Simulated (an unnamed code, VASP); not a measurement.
# BiBr3 at 2 levels of theory: results, times and hardware

The system is a crystal of composition BiBr3. A relaxation of cell and atoms at the r²SCAN+rVV10 level (8 atoms, 6×6×6 k mesh) needed 1.9 min in the unnamed code, on 4 threads of an Arm Neoverse V1.

Starting cell: 8 atoms, space group P6_3/mmc, edges of 9.963, 9.963 and 3.829 Å, angles of 90°, 90° and 120°, 41.14 Å³ per atom. Relaxation of cell and atoms, run with the unnamed code. Further output: fields on a grid. Settings: plane waves to 500 eV with PAW; a 6×6×6 k mesh; no spin polarisation. r²SCAN+rVV10 took 1.9 min on 4 threads of an Arm Neoverse V1. Result: relaxed volume 38.34 Å³/atom, gap 3.01 eV.

The cell is the same as at the start above. Single point with forces and stress, run with VASP 6.6.1. Settings: plane waves to 500 eV with PAW (Bi_d, Br); a 6×6×4 k mesh; no spin polarisation; PBEsol, with 1 MPI rank on an AMD EPYC (Zen 5). Result: gap 2.81 eV, pressure 0.0 GPa.

The r²SCAN+rVV10 run was launched with `dft run input.yaml --threads 4 --pin off --max-ram 4608MiB --backend cpu --events-out ev --progress --plain --runs-dir out`.

Each time is the wall time of a single run on a shared host, where other jobs can slow it. The unnamed code was a development build of December 2026, and later builds may differ in speed. Gaps are read on the k mesh, which can miss the band edges. Results belong to these settings; their convergence is not shown here.
